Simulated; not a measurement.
# What PBE and r²SCAN cost for LaPd5

The system is a crystal of composition LaPd5. A relaxation of cell and atoms at the r²SCAN level (6 atoms, 9×9×8 k mesh) needed 3.1 min, on 1 thread of an Arm Neoverse V2.

Starting cell: 6 atoms, space group P6/mmm, edges of 5.341, 5.341 and 4.488 Å, angles of 90°, 90° and 120°, 18.48 Å³ per atom. Relaxations of cell and atoms, computed with an electronic-structure code. Settings: no spin polarisation. Each one ran with 1 thread of an Arm Neoverse V2.
- PBE (plane waves to 420 eV with PAW; 12×12×8 mesh): 2.6 min; relaxed volume 18.87 Å³/atom, no gap
- r²SCAN (plane waves to 500 eV with PAW; 9×9×8 mesh): 3.1 min; relaxed volume 18.43 Å³/atom, no gap

No ratio is drawn from the two times, since the runs differ in settings.

The r²SCAN run was launched with `dft run input.yaml --threads 1 --pin off --max-ram 2560MiB --backend cpu --events-out ev --progress --plain --runs-dir out`.

Each time is the wall time of a single run on a host shared with other jobs, which makes it rough. The program was a development build of December 2026, and later builds may differ in speed. The results hold for the settings shown, and need not be converged.
